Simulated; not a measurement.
# What PBE and HSE06 cost for Mo16H2S32O

The system is a slab of composition Mo16H2S32O. A run at the HSE06-D3(BJ) level (51 atoms, 1×1×1 k mesh) finished in 7.9 s, on one NVIDIA H100 GPU and 4 threads of an AMD EPYC 7R13 (Zen 3). Every run below took under ten seconds.

Cell: 51 atoms, edges of 12.640, 12.640 and 18.630 Å, angles of 90°, 90° and 120°. Single points, computed with an electronic-structure code. Settings: a 1×1×1 k mesh; no spin polarisation. Hardware for each run: one NVIDIA H100 GPU and 4 threads of an AMD EPYC 7R13 (Zen 3).
- PBE (plane waves to 420 eV with PAW; also forces): 2.4 s; gap 2.22 eV, largest force 0.105 eV/Å
- r²SCAN (plane waves to 500 eV with PAW; also forces): 4.7 s; gap 2.35 eV, largest force 0.581 eV/Å
- HSE06-D3(BJ) (plane waves to 420 eV with PAW): 7.9 s; gap 2.86 eV

No ratio to PBE is drawn for r²SCAN or HSE06-D3(BJ), since the runs differ in settings. From PBE to HSE06-D3(BJ) the gap goes from 2.22 to 2.86 eV.

Times are wall-clock times, each measured once on a shared host, where other jobs can slow it. Other jobs may have used the GPU too. The times of the program are those of a development build of December 2026. Gaps lie between the cell's highest filled and lowest empty level on the k mesh. The results hold for the settings shown, and need not be converged.
